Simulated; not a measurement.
# CH5IOSi: results and run times by method

CH5IOSi (SMILES C[SiH](O)I) has 9 atoms, and is taken here as neutral and with spin multiplicity 1. A run at the CCSD(T)/def2-TZVPP level (224 basis functions) took 2.5 min, on 4 threads of an Arm Neoverse V1. Every run below took under five minutes.

Neighbour distances include: Si–I 2.46 Å, Si–O 1.64 Å, Si–C 1.85 Å, Si–H 1.48 Å. Single points, computed with an electronic-structure code. Settings: core potential. Each run used 4 threads of an Arm Neoverse V1.

| Method | Basis | Energy (hartree) | Correlation energy (hartree) | HOMO–LUMO gap (eV) | Dipole (D) | Wall time | Notes |
| --- | --- | --- | --- | --- | --- | --- | --- |
| PBE-D4 | def2-TZVPP (224 functions) | −703.40897 | – | 5.55 | 1.92 | 2.2 s | also forces |
| r²SCAN-D4 | def2-TZVPP (224 functions) | −703.73703 | – | 6.20 | 1.98 | 4.2 s | also forces |
| B3LYP-D4 | def2-TZVPP (224 functions) | −703.83823 | – | 7.08 | 1.92 | 4.1 s | also forces |
| PBE0-D4 | def2-TZVPP (224 functions) | −703.47319 | – | 7.56 | – | 2.7 s |  |
| ωB97X-V | def2-TZVPP (224 functions) | −703.61150 | – | 11.89 | – | 7.5 s |  |
| B2PLYP | def2-TZVPP (224 functions) | −703.33124 | – | – | – | 5.0 s | 11 frozen orbitals |
| MP2 | def2-QZVPP (416 functions) | −702.67475 | −1.25055 | – | – | 17 s | 11 frozen orbitals |
| CCSD(T) | def2-TZVPP (224 functions) | −702.47412 | −1.06602 | – | – | 2.5 min | 11 frozen orbitals |

With matching settings and hardware, r²SCAN-D4/def2-TZVPP took about 1.9 times as long as PBE-D4/def2-TZVPP, and B3LYP-D4/def2-TZVPP about 1.9 times. No ratio to PBE-D4/def2-TZVPP is drawn for the other higher levels, since the runs differ in settings.

The CCSD(T)/def2-TZVPP run was launched with `dft run in.yaml --threads 4 --pin off --events-out ev --progress --plain --max-ram 10444MiB`.

Each time is the wall time of a single run on a host shared with other jobs, which makes it rough. The times of the program are those of a development build of December 2026. Unless noted, its times include a search for a lower state from other starts. Results belong to these settings; their convergence is not shown here.
